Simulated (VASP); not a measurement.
What LDA and r²SCAN cost for Pt4

The system is a slab of composition Pt4. A run at the r²SCAN level (4 atoms, 12×12×1 k mesh) took 4.4 min in VASP, with 1 MPI rank on an Intel Xeon 6975P-C (Granite Rapids).

Starting cell: 4 atoms, edges of 2.753, 2.753 and 21.841 Å, angles of 90°. Relaxation of the atoms, run with VASP 6.6.1. Settings: plane waves to 520 eV with PAW (Pt); a 15×15×1 k mesh; no spin polarisation. LDA took 2.3 min with 4 MPI ranks on an Intel Xeon Platinum 8259CL (Cascade Lake). Result: no gap.

Another structure of this composition: 4 atoms, edges of 2.786, 2.786 and 23.825 Å, angles of 90°, 90° and 120°. Single point with forces and stress, computed with VASP 6.6.1. Settings: plane waves to 520 eV with PAW (Pt); a 12×12×1 k mesh; no spin polarisation. r²SCAN took 4.4 min with 1 MPI rank on an Intel Xeon 6975P-C (Granite Rapids). Result: no gap, largest force 0.082 eV/Å.

The time of r²SCAN includes a first step with PBE, which took 66 s. A busy host probably lengthened the run of r²SCAN.

Each step of the r²SCAN run was launched with:
    mpirun -np 1 vasp_std > vasp.out

Times are wall-clock times, each measured once on a host shared with other jobs, which makes it rough. Results belong to these settings; their convergence is not shown here.
